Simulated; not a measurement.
# Ti3SiC2: results and run times by method

The system is a crystal of composition Ti3SiC2. A run at the HSE06 level (12 atoms, 8×8×2 k mesh) took 85 s, on one NVIDIA H100 GPU and 2 threads of an AMD EPYC 7R13 (Zen 3). Every run below took under five minutes.

Cell: 12 atoms, space group P6_3/mmc, edges of 3.058, 3.058 and 17.623 Å, angles of 90°, 90° and 120°, 11.89 Å³ per atom. Single points with forces and stress, run with an electronic-structure code. Settings: no spin polarisation.
- PBE (plane waves to 420 eV with PAW; 10×10×2 mesh; also bands on a path and fields on a grid): 12 s on 4 threads of an Arm Neoverse V1; no gap, pressure 2.8 GPa, largest force 0.147 eV/Å
- r²SCAN (plane waves to 500 eV with PAW; 10×10×2 mesh; also bands on a path): 20 s on 4 threads of an Arm Neoverse V1; no gap, pressure 1.7 GPa, largest force 0.146 eV/Å
- HSE06 (plane waves to 420 eV with PAW; 8×8×2 mesh): 85 s on one NVIDIA H100 GPU and 2 threads of an AMD EPYC 7R13 (Zen 3); no gap, pressure −1.8 GPa, largest force 0.195 eV/Å
- PBE0 (plane waves to 420 eV with PAW; 8×8×2 mesh): 93 s on one NVIDIA H100 GPU and 2 threads of an AMD EPYC 7R13 (Zen 3); no gap, pressure −2.3 GPa, largest force 0.194 eV/Å

No ratio to PBE is drawn for r²SCAN, HSE06 or PBE0, since the runs differ in hardware or settings.

The starting cell is the same as above. Relaxations of cell and atoms, run with an electronic-structure code. Settings: a 10×10×2 k mesh; no spin polarisation. Hardware for each run: 4 threads of an Arm Neoverse V2.
- PBE (plane waves to 420 eV with PAW): 18 s; relaxed volume 12.08 Å³/atom, no gap
- r²SCAN (plane waves to 500 eV with PAW; also fields on a grid): 39 s; relaxed volume 12.01 Å³/atom, no gap

No ratio is drawn from the two times, since the runs differ in settings.

The r²SCAN (relaxation) run was launched with `dft run input.yaml --threads 4 --pin off --max-ram 11264MiB --backend cpu --events-out ev --progress --plain --runs-dir out`.

Times are wall-clock times, each measured once on a host shared with other jobs, which makes it rough. Other jobs may have used the GPU too. The program was a development build of December 2026, and later builds may differ in speed. Results belong to these settings; their convergence is not shown here.
